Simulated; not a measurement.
# What HF and r²SCAN cost for C3H8MgO

C3H8MgO (SMILES CCC=[O+][MgH2-]) has 13 atoms, and is taken here as neutral and with spin multiplicity 1. A run at the r²SCAN-D4/def2-SVP level (114 basis functions) took 8.8 s, on 2 threads of an Intel Xeon at 2.5 GHz (Skylake/Cascade Lake). Every run below took under ten seconds.

Neighbour distances include: Mg–O 2.10 Å, C–O 1.21 Å, C–C 1.48 to 1.52 Å, Mg–H 1.63 to 1.64 Å. Single points, computed with an electronic-structure code. Hardware for each run: 2 threads of an Intel Xeon at 2.5 GHz (Skylake/Cascade Lake).
- r²SCAN-D4 (def2-SVP, 114 functions; no search from other starts): 8.8 s; energy −394.03834 hartree
- HF (STO-3G, 37 functions): 1.9 s; energy −387.76358 hartree

No ratio is drawn from the two times, since the runs differ in settings.

The r²SCAN-D4/def2-SVP run was launched with `dft run input.yaml --threads 2 --pin off --max-ram 4350MiB --events-out events.jsonl --progress --plain --runs-dir runs`.

Each time is the wall time of a single run on a shared host, where other jobs can slow it. The times of the program are those of a development build of December 2026. Unless noted, its times include a search for a lower state from other starts. The results hold for the settings shown, and need not be converged.
